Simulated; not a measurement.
# What LDA and CCSD(T) cost for CH6InNTe

CH6InNTe (SMILES [CH3][In]([NH2])[TeH]) has 10 atoms, and is taken here as neutral and with spin multiplicity 1. A run at the CCSD(T)/def2-TZVPP level (246 basis functions) finished in 16 s, on one NVIDIA H100 GPU and 2 threads of an AMD EPYC 7R13 (Zen 3). Every run below took under a minute.

Neighbour distances include: In–Te 2.70 Å, In–N 2.02 Å, In–C 2.14 Å, Te–H 1.66 Å. Single points, run with an electronic-structure code. Settings: core potential.

| Method | Basis | Energy (hartree) | Correlation energy (hartree) | HOMO–LUMO gap (eV) | Dipole (D) | Wall time | Hardware | Notes |
| --- | --- | --- | --- | --- | --- | --- | --- | --- |
| LDA | def2-TZVPP (246 functions) | −553.15687 | – | 3.62 | – | 4.2 s | 2 threads, AMD EPYC 7R13 (Zen 3) |  |
| revPBE-D4 | def2-TZVPP (246 functions) | −554.79663 | – | 3.74 | – | 5.5 s | 2 threads, AMD EPYC 7R13 (Zen 3) |  |
| B97M-V | def2-TZVPP (246 functions) | −554.69200 | – | 4.07 | – | 16 s | 2 threads, AMD EPYC 7R13 (Zen 3) |  |
| r²SCAN-D4 | def2-TZVPP (246 functions) | −554.83438 | – | 4.19 | 1.94 | 10 s | 2 threads, AMD EPYC 7R13 (Zen 3) | also forces |
| HSE06-D4 | def2-TZVPP (246 functions) | −554.60621 | – | 4.77 | – | 8.1 s | 2 threads, AMD EPYC 7R13 (Zen 3) |  |
| LC-ωPBE | def2-TZVPP (246 functions) | −554.72092 | – | 9.92 | – | 6.0 s | 2 threads, AMD EPYC 7R13 (Zen 3) |  |
| PBE0-D4 | def2-TZVPP (246 functions) | −554.61521 | – | 5.52 | – | 9.0 s | 2 threads, AMD EPYC 7R13 (Zen 3) |  |
| B2PLYP | def2-TZVPP (246 functions) | −554.23866 | – | – | – | 14 s | 2 threads, AMD EPYC 7R13 (Zen 3) | 10 frozen orbitals |
| MP2 | def2-QZVPP (458 functions) | −553.64622 | −1.53264 | – | – | 13 s | 1 × NVIDIA H100 + 2 threads, AMD EPYC 7R13 (Zen 3) | 10 frozen orbitals |
| RPA@PBE | def2-TZVPP (246 functions) | −553.71219 | −1.66248 | – | – | 15 s | 2 threads, AMD EPYC 7R13 (Zen 3) | 10 frozen orbitals |
| CCSD(T) | def2-TZVPP (246 functions) | −553.29195 | −1.18635 | – | – | 16 s | 1 × NVIDIA H100 + 2 threads, AMD EPYC 7R13 (Zen 3) | 10 frozen orbitals |

No ratio to LDA/def2-TZVPP is drawn for the higher levels, because of different hardware or settings or possibly different loads on the hosts. A busy host probably lengthened the runs of LDA/def2-TZVPP, MP2/def2-QZVPP and CCSD(T)/def2-TZVPP.

The CCSD(T)/def2-TZVPP run was launched with `dft run in.yaml --threads 2 --pin off --events-out ev --progress --plain --max-ram 32768MiB --backend cuda --devices 0, --max-vram 18GiB`.

Times are wall-clock times, each measured once on a shared host, where other jobs can slow it. Other jobs may have used the GPU too. The times of the program are those of a development build of December 2026. Unless noted, its times include a search for a lower state from other starts. Results belong to these settings; their convergence is not shown here.
